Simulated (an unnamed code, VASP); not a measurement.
# Ga3AlN4: results and run times by method

The system is a crystal of composition Ga3AlN4. A run at the HSE06 level (8 atoms, 4×4×4 k mesh) needed 42 s in the unnamed code, on 4 threads of an Arm Neoverse V2.

Cell: 8 atoms, space group P-43m, edges of 4.465 Å, angles of 90°, 11.13 Å³ per atom. Single points with forces, stress and bands on a path, run with the unnamed code. Settings: no spin polarisation. Each run used 4 threads of an Arm Neoverse V2.
- PBE (plane waves to 420 eV with PAW; 6×6×6 mesh; also fields on a grid): 4.3 s; gap 2.36 eV, pressure 5.8 GPa, largest force 0.079 eV/Å
- r²SCAN (plane waves to 500 eV with PAW; 6×6×6 mesh): 5.1 s; gap 2.82 eV, pressure 0.0 GPa, largest force 0.001 eV/Å
- HSE06 (plane waves to 420 eV with PAW; 4×4×4 mesh): 42 s; gap 3.63 eV, pressure −0.2 GPa, largest force 0.024 eV/Å
- PBE0 (plane waves to 420 eV with PAW; 4×4×4 mesh): 41 s; gap 4.33 eV, pressure −0.3 GPa, largest force 0.027 eV/Å

No ratio to PBE is drawn for r²SCAN, HSE06 or PBE0, since the runs differ in settings.

Starting cell: 8 atoms, space group P-43m, edges of 4.472 Å, angles of 90°, 11.18 Å³ per atom. Relaxations of cell and atoms, computed with VASP 6.6.1. Settings: plane waves to 600 eV with PAW (Al, Ga_d, N); a 6×6×6 k mesh; no spin polarisation.
- PBEsol: relaxed volume 11.13 Å³/atom, gap 2.32 eV
- r²SCAN: relaxed volume 11.17 Å³/atom, gap 2.80 eV

From PBEsol to r²SCAN the gap goes from 2.32 to 2.80 eV.

The HSE06 run was launched with `dft run input.yaml --threads 4 --pin off --max-ram 6451MiB --backend cpu --events-out ev --progress --plain --runs-dir out`.

Times are wall-clock times, each measured once on a host shared with other jobs, which makes it rough. The times of the unnamed code are those of a development build of December 2026. Gaps are read on the k mesh, which can miss the band edges. The results hold for the settings shown, and need not be converged.
